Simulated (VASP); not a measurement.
# MgLa4Ti3O12 at 2 levels of theory: results, times and hardware

The system is a periodic cell of composition MgLa4Ti3O12. A run at the r²SCAN level (20 atoms, 6×6×4 k mesh) finished in 56 min in VASP, with 4 MPI ranks on an Intel Xeon 6975P-C (Granite Rapids).

Cell: 20 atoms, space group P-1, edges of 5.597, 5.659 and 7.936 Å, angles of 90.1°, 90° and 90.2°, 12.57 Å³ per atom. Single points with forces, stress and field gradients, computed with VASP 6.6.1. Settings: plane waves to 520 eV with PAW (La, Mg, O, Ti_sv); a 6×6×4 k mesh; no spin polarisation. Hardware for each run: 4 MPI ranks on an Intel Xeon 6975P-C (Granite Rapids).
- PBE: 15 min; no gap, pressure −0.8 GPa, largest force 0.128 eV/Å
- r²SCAN: 56 min; no gap, pressure −3.7 GPa, largest force 0.166 eV/Å

No ratio is drawn from the two times, because of possibly different loads on the hosts. The time of r²SCAN includes a first step with PBE, which took 11 min.

Each step of the r²SCAN run was launched with `mpirun -np 4 vasp_std > vasp.out`.

Times are wall-clock times, each measured once on a host shared with other jobs, which makes it rough. The results hold for the settings shown, and need not be converged.
